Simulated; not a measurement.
# MgSiP2: results and run times by method

The system is a periodic cell of composition MgSiP2. A run at the HSE06 level (64 atoms, 1×1×1 k mesh) finished in 36 s, on one NVIDIA H100 GPU and 2 threads of an AMD EPYC 7R13 (Zen 3).

Cell: 64 atoms, edges of 11.470, 11.470 and 10.073 Å, angles of 90°, 20.71 Å³ per atom. Single points with forces, populations and analysis of states, computed with an electronic-structure code. Settings: a 1×1×1 k mesh; no spin polarisation. Each run used one NVIDIA H100 GPU and 2 threads of an AMD EPYC 7R13 (Zen 3).

| Method | Basis | Gap (eV) | Largest force (eV/Å) | Wall time |
| --- | --- | --- | --- | --- |
| r²SCAN | PAW, 500 eV | 1.52 | 0.112 | 12 s |
| HSE06 | PAW, 420 eV | 1.93 | 0.132 | 36 s |

No ratio is drawn from the two times, since the runs differ in settings.

The HSE06 run was launched with `dft run in.yaml --threads 2 --pin off --max-ram 20900MiB --runs-dir r --events-out ev --progress --plain --backend cuda --devices 0, --max-vram 18GiB`.

Times are wall-clock times, each measured once on a shared host, where other jobs can slow it. Other jobs may have used the GPU too. The times of the program are those of a development build of December 2026. Gaps are read on the k mesh, which can miss the band edges. Results belong to these settings; their convergence is not shown here.
